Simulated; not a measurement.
# C5H3BrN2O at 3 levels of theory: results, times and hardware

C5H3BrN2O (SMILES O=Cc1cncnc1Br) has 12 atoms, and is taken here as neutral and with spin multiplicity 1. A run at the CCSD(T)/def2-SVP level (159 basis functions) took 4.0 min, on 2 threads of an Intel Xeon at 2.5 GHz (Skylake/Cascade Lake). Every run below took under five minutes.

Neighbour distances include: C–Br 1.91 Å, C–O 1.21 Å, C–N 1.32 to 1.34 Å, C–C 1.41 to 1.49 Å. Single points, run with an electronic-structure code. Each run used 2 threads of an Intel Xeon at 2.5 GHz (Skylake/Cascade Lake).
- MP2 (def2-TZVPP, 338 functions; 17 frozen orbitals): 68 s; energy −2949.04110 hartree, correlation energy −1.65772 hartree
- CCSD(T) (def2-SVP, 159 functions; 17 frozen orbitals): 4.0 min; energy −2948.07873 hartree, correlation energy −1.44067 hartree

No cost ratio is given, since the runs differ in settings.

Another geometry was used too. Neighbour distances include: C–Br 1.88 Å, C–O 1.20 Å, C–N 1.32 Å, C–C 1.40 to 1.47 Å. Single point, run with an electronic-structure code. Settings: def2-SVP (159 functions); no search from other starts. r²SCAN-D4 took 7.2 s on 2 threads of an Intel Xeon at 2.5 GHz (Skylake/Cascade Lake). Result: energy −2950.39369 hartree, HOMO–LUMO gap 2.95 eV.

The CCSD(T)/def2-SVP run was launched with `dft run input.yaml --threads 2 --pin off --max-ram 5220MiB --events-out events.jsonl --progress --plain --runs-dir runs`.

Each time is the wall time of a single run on a host shared with other jobs, which makes it rough. The times of the program are those of a development build of December 2026. Unless noted, its times include a search for a lower state from other starts. The results hold for the settings shown, and need not be converged.
